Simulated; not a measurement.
# The cost of calculations on C5H8ClN2

C5H8ClN2 (SMILES Cn1ccc(Cl)[n+]1C) has 16 atoms, and is taken here with a charge of +1 and with spin multiplicity 1. A run at the r²SCAN-D4/def2-SVP level (156 basis functions) took 1.9 s, on 4 threads of an Arm Neoverse V2. Every run below took under ten seconds.

Neighbour distances include: C–Cl 1.69 Å, N–N 1.35 Å, C–N 1.33 to 1.43 Å, C–C 1.38 to 1.39 Å. Single points, run with an electronic-structure code. Each one ran with 4 threads of an Arm Neoverse V2.

| Method | Basis | Energy (hartree) | Wall time | Notes |
| --- | --- | --- | --- | --- |
| r²SCAN-D4 | def2-SVP (156 functions) | −764.21808 | 1.9 s | no search from other starts |
| HF | STO-3G (52 functions) | −753.55756 | 0.18 s |  |

No cost ratio is given, since the runs differ in settings.

The r²SCAN-D4/def2-SVP run was launched with `dft run input.yaml --threads 4 --pin off --max-ram 7830MiB --events-out events.jsonl --progress --plain --runs-dir runs`.

Each time is the wall time of a single run on a host shared with other jobs, which makes it rough. The times of the program are those of a development build of December 2026. Unless noted, its times include a search for a lower state from other starts. The results hold for the settings shown, and need not be converged.
